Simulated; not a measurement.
# How long does CCSD(T) take for AlBSiH3F?

AlBSiH3F has 7 atoms, and is taken here as neutral and with spin multiplicity 1. A run at the CCSD(T)/def2-TZVPP level (188 basis functions) finished in 17 s, on 2 threads of an Intel Xeon 6975P-C (Granite Rapids).

Neighbour distances include: Al–Si 2.29 Å, Si–F 1.60 Å, B–Si 1.90 Å, Al–B 2.21 Å. Single points, computed with an electronic-structure code. Settings: def2-TZVPP (188 functions). Each run used 2 threads of an Intel Xeon 6975P-C (Granite Rapids).

| Method | Energy (hartree) | Correlation energy (hartree) | HOMO–LUMO gap (eV) | Wall time | Notes |
| --- | --- | --- | --- | --- | --- |
| PBE-D4 | −658.06231 | – | – | 1.3 s |  |
| r²SCAN-D4 | −658.36720 | – | – | 2.0 s |  |
| B3LYP-D4 | −658.53221 | – | – | 1.5 s |  |
| PBE0-D4 | −658.11324 | – | 4.61 | 1.6 s |  |
| ωB97M-V | −658.39485 | – | – | 4.5 s |  |
| CCSD(T) | −657.36957 | −0.61097 | – | 17 s | 12 frozen orbitals |

On like hardware and at like settings, r²SCAN-D4 took about 1.5 times as long as PBE-D4, ωB97M-V about 3.4 times and CCSD(T) about 13 times.

The CCSD(T) run was launched with `dft run in.yaml --threads 2 --pin off --events-out ev --progress --plain --max-ram 4352MiB`.

Times are wall-clock times, each measured once on a host shared with other jobs, which makes it rough. The times of the program are those of a development build of December 2026. Unless noted, its times include a search for a lower state from other starts. The results hold for the settings shown, and need not be converged.
